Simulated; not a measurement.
# The cost of calculations on GaSi2H9O

GaSi2H9O (SMILES [SiH3][O+]([SiH3])[GaH3-]) has 13 atoms, and is taken here as neutral and with spin multiplicity 1. A run at the CCSD(T)/def2-TZVPP level (289 basis functions) took 5.9 min, on 4 threads of an Arm Neoverse V1. Every run below took under ten minutes.

Neighbour distances: Ga–O 2.20 Å, Si–O 1.68 Å, Ga–H 1.57 to 1.58 Å, Si–H 1.48 Å. Single points, computed with an electronic-structure code. Each one ran with 4 threads of an Arm Neoverse V1.

| Method | Basis | Energy (hartree) | Correlation energy (hartree) | HOMO–LUMO gap (eV) | Dipole (D) | Wall time | Notes |
| --- | --- | --- | --- | --- | --- | --- | --- |
| BLYP-D4 | def2-TZVPP (289 functions) | −2584.62632 | – | 4.83 | – | 3.6 s |  |
| revPBE-D4 | def2-TZVPP (289 functions) | −2584.30219 | – | 4.84 | – | 3.6 s |  |
| B97M-V | def2-TZVPP (289 functions) | −2584.04205 | – | 5.31 | – | 14 s |  |
| r²SCAN-D4 | def2-TZVPP (289 functions) | −2584.47196 | – | 5.40 | 2.76 | 8.5 s | also forces |
| HSE06-D4 | def2-TZVPP (289 functions) | −2583.97096 | – | 6.08 | – | 7.0 s |  |
| PBE0-D4 | def2-TZVPP (289 functions) | −2583.99036 | – | 6.85 | – | 6.5 s |  |
| r²SCAN0-D4 | def2-TZVPP (289 functions) | −2584.43025 | – | 7.26 | – | 9.5 s |  |
| B2PLYP | def2-TZVPP (289 functions) | −2583.91153 | – | – | – | 9.0 s | 20 frozen orbitals |
| MP2 | def2-QZVPP (556 functions) | −2582.43460 | −1.03520 | – | – | 54 s | 20 frozen orbitals |
| RPA@PBE | def2-TZVPP (289 functions) | −2582.57069 | −1.31805 | – | – | 8.0 s | 20 frozen orbitals |
| CCSD(T) | def2-TZVPP (289 functions) | −2582.16543 | −0.82990 | – | – | 5.9 min | 20 frozen orbitals |

With matching settings and hardware, B2PLYP/def2-TZVPP took about 2.5 times as long as BLYP-D4/def2-TZVPP, RPA@PBE/def2-TZVPP about 2.2 times and CCSD(T)/def2-TZVPP about 99 times. No ratio to BLYP-D4/def2-TZVPP is drawn for r²SCAN-D4/def2-TZVPP or MP2/def2-QZVPP, since the runs differ in settings.

The CCSD(T)/def2-TZVPP run was launched with `dft run in.yaml --threads 4 --pin off --events-out ev --progress --plain --max-ram 10444MiB`.

Times are wall-clock times, each measured once on a shared host, where other jobs can slow it. The program was a development build of December 2026, and later builds may differ in speed. Unless noted, its times include a search for a lower state from other starts. The results hold for the settings shown, and need not be converged.
